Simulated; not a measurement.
# Timings for SiH2O2: PBE, RPA@PBE and more

SiH2O2 has 5 atoms, and is taken here as neutral and with spin multiplicity 5, which need not be its ground state. A run at the RPA@PBE/cc-pVDZ level (56 basis functions) needed 13 s, on 1 thread of an AMD EPYC 7R13 (Zen 3).

Neighbour distances: Si–O 1.65 Å, Si–H 1.49 Å. Single points, run with an electronic-structure code. Settings: cc-pVDZ (56 functions); unrestricted. Each run used 1 thread of an AMD EPYC 7R13 (Zen 3).

| Method | Energy (hartree) | Correlation energy (hartree) | Dipole (D) | Wall time | Notes |
| --- | --- | --- | --- | --- | --- |
| PBE | −440.46200 | – | – | 10 s |  |
| r²SCAN | −440.66867 | – | 1.52 | 25 s | also forces |
| HF | −439.48661 | – | – | 7.0 s |  |
| B3LYP | −440.77298 | – | – | 4.2 s |  |
| PBE0 | −440.47195 | – | 1.58 | 4.4 s | also forces |
| ωB97M-V | −440.67207 | – | 1.65 | 17 s | also forces |
| B2PLYP | −440.48816 | – | – | 7.0 s | 7 frozen orbitals |
| RPA@PBE | −440.12509 | −0.75075 | – | 13 s | 7 frozen orbitals |

No ratio to PBE is drawn for the higher levels, because of different settings or searches for a lower state.

The RPA@PBE run was launched with `dft run in.yaml --threads 1 --pin off --events-out ev --progress --plain --max-ram 4096MiB --backend cpu`.

Each time is the wall time of a single run on a host shared with other jobs, which makes it rough. The times of the program are those of a development build of December 2026. Unless noted, its times include a search for a lower state from other starts. The results hold for the settings shown, and need not be converged.
